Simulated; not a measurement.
# AlBSiH5: results and run times by method

AlBSiH5 (SMILES [AlH][BH2-][SiH2+]) has 8 atoms, and is taken here as neutral and with spin multiplicity 2. A run at the r²SCAN-D4/def2-SVP level (75 basis functions) took 2.0 s, on 1 thread of an Intel Xeon 6975P-C (Granite Rapids). Every run below took under ten seconds.

Neighbour distances include: B–Si 1.91 Å, Al–B 2.09 Å, Si–H 1.47 Å, Al–H 1.62 Å. Single points, run with an electronic-structure code. Settings: unrestricted. Hardware for each run: 1 thread of an Intel Xeon 6975P-C (Granite Rapids).

| Method | Basis | Energy (hartree) | Wall time | Notes |
| --- | --- | --- | --- | --- |
| r²SCAN-D4 | def2-SVP (75 functions) | −559.41825 | 2.0 s | no search from other starts |
| HF | STO-3G (28 functions) | −551.77212 | 0.14 s |  |

No ratio is drawn from the two times, since the runs differ in settings.

The r²SCAN-D4/def2-SVP run was launched with `dft run input.yaml --threads 1 --pin off --max-ram 2610MiB --events-out events.jsonl --progress --plain --runs-dir runs`.

Times are wall-clock times, each measured once on a shared host, where other jobs can slow it. The times of the program are those of a development build of December 2026. Unless noted, its times include a search for a lower state from other starts. The results hold for the settings shown, and need not be converged.
